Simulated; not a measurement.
# CHLiOSi: results and run times by method

CHLiOSi has 5 atoms, and is taken here as neutral and with spin multiplicity 1. A run at the CCSD(T)/def2-TZVPP level (137 basis functions) finished in 13 s, on 1 thread of an Intel Xeon 6975P-C (Granite Rapids). Every run below took under a minute.

Neighbour distances include: Si–C 1.77 Å, Li–Si 2.86 Å, C–O 1.21 Å, Li–O 1.87 Å. Single points, run with an electronic-structure code. Hardware for each run: 1 thread of an Intel Xeon 6975P-C (Granite Rapids).
- PBE0 (def2-TZVPD, 146 functions; also forces): 2.6 s; energy −410.69804 hartree, HOMO–LUMO gap 3.90 eV, dipole 5.86 D
- CCSD(T) (def2-TZVPP, 137 functions; 7 frozen orbitals): 13 s; energy −410.28793 hartree, correlation energy −0.58842 hartree

No cost ratio is given, since the runs differ in settings.

Another geometry was used too. Neighbour distances include: Si–C 1.76 Å, Li–Si 2.48 Å, C–O 1.22 Å, Li–O 2.09 Å. Single point, computed with an electronic-structure code. Settings: def2-SVP (60 functions); no search from other starts. r²SCAN-D4 took 4.5 s on 1 thread of an Intel Xeon at 2.5 GHz (Skylake/Cascade Lake). Result: energy −410.62495 hartree.

A busy host probably lengthened the run of r²SCAN-D4.

The CCSD(T)/def2-TZVPP run was launched with `dft run input.yaml --threads 1 --pin off --max-ram 2610MiB --events-out events.jsonl --progress --plain --runs-dir runs`.

Each time is the wall time of a single run on a host shared with other jobs, which makes it rough. The times of the program are those of a development build of December 2026. Unless noted, its times include a search for a lower state from other starts. The results hold for the settings shown, and need not be converged.
